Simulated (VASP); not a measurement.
# Tl2Te2S: results and run times by method

The system is a crystal of composition Tl2Te2S. A run at the r²SCAN level (5 atoms, 6×6×4 k mesh) needed 30 min in VASP, with 1 MPI rank on an Intel Xeon Platinum 8481C (Sapphire Rapids).

Cell: 5 atoms, space group Cm, edges of 5.592, 5.592 and 7.884 Å, angles of 107.6°, 107.6° and 63°, 41.09 Å³ per atom. Single points with forces and stress, computed with VASP 6.6.1. Settings: a 6×6×4 k mesh; no spin polarisation.
- PBE (plane waves to 500 eV with PAW (S, Te, Tl_d); also fields on a grid): 4.1 min with 1 MPI rank on an AMD EPYC (Zen 5); no gap, pressure 0.0 GPa, largest force 0.019 eV/Å
- r²SCAN (plane waves to 550 eV with PAW (S, Te, Tl_d)): 30 min with 1 MPI rank on an Intel Xeon Platinum 8481C (Sapphire Rapids); gap 0.02 eV, pressure −0.6 GPa, largest force 0.253 eV/Å

No ratio is drawn from the two times, since the runs differ in hardware and settings. The time of r²SCAN includes a first step with PBE, which took 7.8 min.

Each step of the r²SCAN run was launched with `mpirun -np 1 vasp_std > vasp.out`.

Times are wall-clock times, each measured once on a host shared with other jobs, which makes it rough. Gaps are read on the k mesh, which can miss the band edges. The results hold for the settings shown, and need not be converged.
